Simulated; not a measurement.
# BeSiH at 16 levels of theory: results, times and hardware

BeSiH has 3 atoms, and is taken here as neutral and with spin multiplicity 2. A run at the B2PLYP/def2-QZVPP level (136 basis functions) finished in 13 s, on 1 thread of an Arm Neoverse V2.

Neighbour distances: Be–Si 2.07 Å, Si–H 1.64 Å. The geometry need not be a minimum. Single points, computed with an electronic-structure code.

| Method | Basis | Energy (hartree) | Correlation energy (hartree) | Wall time | Hardware | Notes |
| --- | --- | --- | --- | --- | --- | --- |
| BLYP | def2-QZVPP (136 functions) | −304.72040 | – | 24 s | 1 thread, Arm Neoverse V2 | unrestricted |
| PBE | def2-QZVPP (136 functions) | −304.54448 | – | 15 s | 1 thread, Arm Neoverse V2 | unrestricted |
| B97M-V | def2-QZVPP (136 functions) | −304.67153 | – | 30 s | 1 thread, Arm Neoverse V2 | unrestricted |
| r²SCAN | def2-QZVPP (136 functions) | −304.68447 | – | 20 s | 1 thread, Arm Neoverse V2 | unrestricted |
| HF | def2-QZVPP (136 functions) | −304.04950 | – | 7.0 s | 1 thread, Arm Neoverse V2 | unrestricted |
| B3LYP | def2-QZVPP (136 functions) | −304.74775 | – | 9.0 s | 1 thread, Arm Neoverse V2 | unrestricted |
| PBE0 | def2-QZVPP (136 functions) | −304.57065 | – | 9.5 s | 1 thread, Arm Neoverse V2 | unrestricted |
| ωB97M-V | def2-QZVPP (136 functions) | −304.68236 | – | 27 s | 1 thread, Arm Neoverse V2 | unrestricted |
| B2PLYP | def2-QZVPP (136 functions) | −304.57480 | – | 13 s | 1 thread, Arm Neoverse V2 | 6 frozen orbitals; unrestricted |
| RPA@PBE | 6-31G (24 functions) | −304.12243 | −0.17015 | 3.8 s | 1 thread, AMD EPYC 7B13 (Zen 3) | 6 frozen orbitals; unrestricted |
| SC-NEVPT2(3,6) | def2-SVPD (44 functions) | −304.03686 | – | 3.1 s | 1 thread, AMD EPYC 7B13 (Zen 3) | frozen core; restricted open-shell; also forces |
| CCSD(T) | 6-31G (24 functions) | −304.07040 | −0.10935 | 1.5 s | 1 thread, AMD EPYC 7B13 (Zen 3) | 6 frozen orbitals; restricted open-shell; also forces |
| CCSDT(Q) | 6-31G (24 functions) | −304.07198 | −0.11094 | 3.4 s | 1 thread, AMD EPYC 7B13 (Zen 3) | 6 frozen orbitals; restricted open-shell |
| CCSDTQ | 6-31G (24 functions) | −304.07206 | −0.11102 | 26 s | 1 thread, AMD EPYC 7B13 (Zen 3) | 6 frozen orbitals; restricted open-shell |
| full CI | 6-31G (24 functions) | −304.07206 | – | 10 s | 1 thread, AMD EPYC 7B13 (Zen 3) | 6 frozen orbitals; restricted open-shell |

No ratio to PBE/def2-QZVPP is drawn for the higher levels, because of different hardware or settings or searches for a lower state. ⟨S²⟩ of the unrestricted determinant reaches 1.57, against 0.75 for a pure spin state. CCSDTQ/6-31G lies 1.66 millihartree below CCSD(T)/6-31G. The T1 diagnostic reaches 0.058, so coupled cluster is less dependable here than usual.

Another geometry was used too. No bond of normal length joins Si, Be and H, which come within 2.91 Å. The geometry need not be a minimum. Single points, computed with an electronic-structure code. Settings: 6-31G (24 functions). Each one ran with 1 thread of an AMD EPYC 7B13 (Zen 3).

| Method | Energy (hartree) | Correlation energy (hartree) | Wall time | Notes |
| --- | --- | --- | --- | --- |
| PBE | −304.35289 | – | 2.6 s | unrestricted |
| MP2 | −303.91388 | −0.07372 | 0.45 s | 6 frozen orbitals; restricted open-shell; no search from other starts; also forces |

No ratio is drawn from the two times, since the runs differ in settings. ⟨S²⟩ of the unrestricted determinant reaches 1.23, against 0.75 for a pure spin state.

The B2PLYP/def2-QZVPP run was launched with `dft run in.yaml --threads 1 --pin off --events-out ev --progress --plain --max-ram 2393MiB`.

Times are wall-clock times, each measured once on a shared host, where other jobs can slow it. The program was a development build of December 2026, and later builds may differ in speed. Unless noted, its times include a search for a lower state from other starts. Results belong to these settings; their convergence is not shown here.
